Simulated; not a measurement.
What PBE and CCSD(T) cost for B2H4O5

B2H4O5 has 11 atoms, and is taken here as neutral and with spin multiplicity 1. A run at the CCSD(T)/def2-SVP level (118 basis functions) took 16 s, on 4 threads of an Arm Neoverse V2, building on an earlier run.

Neighbour distances: O–O 1.46 Å, B–O 1.36 to 1.41 Å, O–H 0.97 to 0.98 Å, B–H 1.21 Å. Single points, computed with an electronic-structure code. Settings: no search from other starts; started from an earlier run. Hardware for each run: 4 threads of an Arm Neoverse V2.

Method      Basis                      Energy (hartree)  Correlation energy (hartree)  HOMO–LUMO gap (eV)  Wall time  Notes
PBE-D4      def2-TZVP (241 functions)  −428.11010        –                             4.71                2.1 s
r²SCAN-D4   def2-TZVP (241 functions)  −428.36205        –                             5.42                4.4 s
B3LYP-D4    def2-TZVP (241 functions)  −428.59386        –                             7.27                3.0 s
r²SCAN0-D4  def2-TZVP (241 functions)  −428.29486        –                             8.41                4.9 s
ωB97X-V     def2-TZVP (241 functions)  −428.42924        –                             12.77               8.0 s
MP2         def2-TZVP (241 functions)  −427.72239        −1.36791                      –                   3.5 s      7 frozen orbitals
RPA@PBE     def2-TZVP (241 functions)  −428.36439        −2.09743                      –                   6.5 s      7 frozen orbitals
CCSD(T)     def2-SVP (118 functions)   −426.98682        −1.14971                      –                   16 s       7 frozen orbitals

No ratio to PBE-D4/def2-TZVP is drawn for the higher levels, because of different settings or a start from an earlier run.

The CCSD(T)/def2-SVP run was launched with:
    dft run in.yaml --threads 4 --pin off --events-out ev --progress --plain --max-ram 4787MiB

Each time is the wall time of a single run on a shared host, where other jobs can slow it. The times of the program are those of a development build of December 2026. Results belong to these settings; their convergence is not shown here.
